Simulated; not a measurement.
# NaAlSi2H3Br: results and run times by method

NaAlSi2H3Br has 8 atoms, and is taken here as neutral and with spin multiplicity 1. A run at the r²SCAN-D4/def2-SVP level (116 basis functions) needed 3.6 s, on 2 threads of an Arm Neoverse V1. Every run below took under ten seconds.

Neighbour distances include: Al–Br 2.25 Å, Si–Si 2.29 Å, Al–Si 2.37 Å, Na–Si 2.88 Å. No bond of normal length joins NaAlSi2H2Br and H, which come within 2.23 Å. Single points, computed with an electronic-structure code. Each one ran with 2 threads of an Arm Neoverse V1.
- r²SCAN-D4 (def2-SVP, 116 functions; no search from other starts): 3.6 s; energy −3558.79048 hartree
- HF (STO-3G, 57 functions): 0.77 s; energy −3516.11749 hartree

No cost ratio is given, since the runs differ in settings.

The r²SCAN-D4/def2-SVP run was launched with `dft run input.yaml --threads 2 --pin off --max-ram 4350MiB --events-out events.jsonl --progress --plain --runs-dir runs`.

Each time is the wall time of a single run on a host shared with other jobs, which makes it rough. The times of the program are those of a development build of December 2026. Unless noted, its times include a search for a lower state from other starts. The results hold for the settings shown, and need not be converged.
